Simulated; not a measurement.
BSi3H9 at 3 levels of theory: results, times and hardware

BSi3H9 has 13 atoms, and is taken here as neutral and with spin multiplicity 3, which need not be its ground state. A run at the PBE0-D4/def2-TZVP level (196 basis functions) took 17 s, on 2 threads of an AMD EPYC 7R13 (Zen 3). Every run below took under a minute.

Neighbour distances: B–Si 2.01 Å, Si–H 1.50 Å. Single points, run with an electronic-structure code. Settings: def2-TZVP (196 functions); unrestricted; no search from other starts. Each one ran with 2 threads of an AMD EPYC 7R13 (Zen 3).

Method     Energy (hartree)  Wall time  Notes
PBE-D4     −898.11946        10 s       started from an earlier run
r²SCAN-D4  −898.52368        20 s       started from an earlier run
PBE0-D4    −898.21703        17 s

No ratio to PBE-D4 is drawn for r²SCAN-D4 or PBE0-D4, because of different settings or a start from an earlier run.

The PBE0-D4 run was launched with:
    dft run in.yaml --threads 2 --pin off --events-out ev --progress --plain --max-ram 20480MiB --backend cpu

Each time is the wall time of a single run on a host shared with other jobs, which makes it rough. The program was a development build of December 2026, and later builds may differ in speed. The results hold for the settings shown, and need not be converged.
